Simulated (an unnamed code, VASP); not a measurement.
# How long does HSE06 take for Cs2NaWCl6?

The system is a crystal of composition Cs2NaWCl6. A run at the HSE06 level (10 atoms, 2×2×2 k mesh) needed 9.3 min in VASP, with 1 MPI rank on an Intel Xeon.

Cell: 10 atoms, space group Fm-3m, edges of 7.430 Å, angles of 60°, 29.01 Å³ per atom. Single points with forces and stress, computed with VASP 6.6.1. Settings: no spin polarisation.
- PBE (plane waves to 500 eV with PAW (Cl, Cs_sv, Na_pv, W_sv); 3×3×3 mesh): 69 s with 1 MPI rank on an AMD EPYC (Zen 5); no gap, pressure −0.5 GPa, largest force 0.349 eV/Å
- HSE06 (plane waves to 400 eV with PAW (Cl, Cs_sv, Na_pv, W_sv); 2×2×2 mesh; PRECFOCK = Fast): 9.3 min with 1 MPI rank on an Intel Xeon; no gap, pressure −1.6 GPa, largest force 0.585 eV/Å

No ratio is drawn from the two times, since the runs differ in hardware and settings. The time of HSE06 includes a first step with PBE, which took 32 s.

Starting cell: 10 atoms, space group Fm-3m, edges of 7.328 Å, angles of 60°, 27.82 Å³ per atom. Relaxation of cell and atoms, run with the unnamed code. Further output: DOS, Bader charges, populations and fields on a grid. Settings: plane waves to 500 eV with PAW; a 6×6×6 k mesh; no spin polarisation; started from an earlier run; r²SCAN. Result: relaxed volume 27.89 Å³/atom, no gap.

Each step of the HSE06 run was launched with `mpirun -np 1 vasp_std > vasp.out`.

Each time is the wall time of a single run on a host shared with other jobs, which makes it rough. The unnamed code was a development build of December 2026. The 2×2×2 mesh is coarse, and a denser one would cost more. The results hold for the settings shown, and need not be converged.
